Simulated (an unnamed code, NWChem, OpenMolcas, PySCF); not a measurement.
# C2H7P: results and run times by method

C2H7P has 10 atoms, and is taken here with a charge of +1 and with spin multiplicity 2. A run at the CCSD(T)/def2-TZVPP level (202 basis functions) took 91 s in the unnamed code, on 4 threads of an Arm Neoverse V1.

Neighbour distances: C–P 1.84 Å, P–H 1.42 Å, C–H 1.09 Å. Single points, computed with the unnamed code. Settings: unrestricted. Each one ran with 4 threads of an Arm Neoverse V1.

| Method | Basis | Energy (hartree) | Correlation energy (hartree) | Wall time | Notes |
| --- | --- | --- | --- | --- | --- |
| PBE-D4 | def2-TZVPP (202 functions) | −421.21853 | – | 1.9 s |  |
| r²SCAN-D4 | def2-TZVPP (202 functions) | −421.41601 | – | 3.8 s |  |
| B3LYP-D4 | def2-TZVPP (202 functions) | −421.52541 | – | 2.5 s |  |
| PBE0-D4 | def2-TZVPP (202 functions) | −421.26452 | – | 2.5 s |  |
| ωB97M-V | def2-TZVPP (202 functions) | −421.40551 | – | 8.0 s |  |
| B2PLYP | def2-TZVPP (202 functions) | −421.28313 | – | 4.9 s | 7 frozen orbitals |
| MP2 | def2-QZVPP (394 functions) | −420.82668 | −0.51359 | 15 s | 7 frozen orbitals |
| CCSD(T) | def2-TZVPP (202 functions) | −420.84730 | −0.54826 | 91 s | 7 frozen orbitals |

No ratio to PBE-D4/def2-TZVPP is drawn for the higher levels, because of different settings or searches for a lower state.

Another geometry was used too. Neighbour distances: C–P 1.85 Å, P–H 1.40 Å, C–H 1.09 Å. Single points, run with PySCF 2.14.0. Settings: 6-311+G** (116 functions); unrestricted. Hardware for each run: 1 thread of an Arm Neoverse V2.

| Method | Energy (hartree) | Notes |
| --- | --- | --- |
| PBE | −421.19263 |  |
| r²SCAN | −421.39193 |  |
| PBE0 | −421.23842 |  |
| B2PLYP | −421.23835 | 7 frozen orbitals |

Neighbour distances: C–P 1.84 Å, P–H 1.42 Å, C–H 1.09 Å. Single points, computed with OpenMolcas 26.06. Settings: 6-311+G** (116 functions); unrestricted. Each one ran with 1 thread of an Arm Neoverse V1.

| Method | Energy (hartree) |
| --- | --- |
| PBE | −421.19727 |
| r²SCAN | −421.39642 |
| HF | −420.27809 |
| B3LYP | −421.50068 |

The geometry is the same as just above. Single points, computed with NWChem 7.3.0. Settings: 6-311+G** (116 functions); unrestricted. Hardware for each run: 1 thread of an Intel Xeon 6975P-C (Granite Rapids).

| Method | Energy (hartree) | Correlation energy (hartree) | Notes |
| --- | --- | --- | --- |
| PBE | −421.19727 | – |  |
| r²SCAN | −421.39640 | – |  |
| HF | −420.27809 | – |  |
| PBE0 | −421.24298 | – |  |
| MP2 | −420.68869 | −0.41060 | 7 frozen orbitals |

The CCSD(T)/def2-TZVPP run was launched with `dft run in.yaml --threads 4 --pin off --events-out ev --progress --plain --max-ram 10444MiB`.

Each time is the wall time of a single run on a shared host, where other jobs can slow it. The times of the unnamed code are those of a development build of December 2026. Unless noted, its times include a search for a lower state from other starts. Results belong to these settings; their convergence is not shown here.
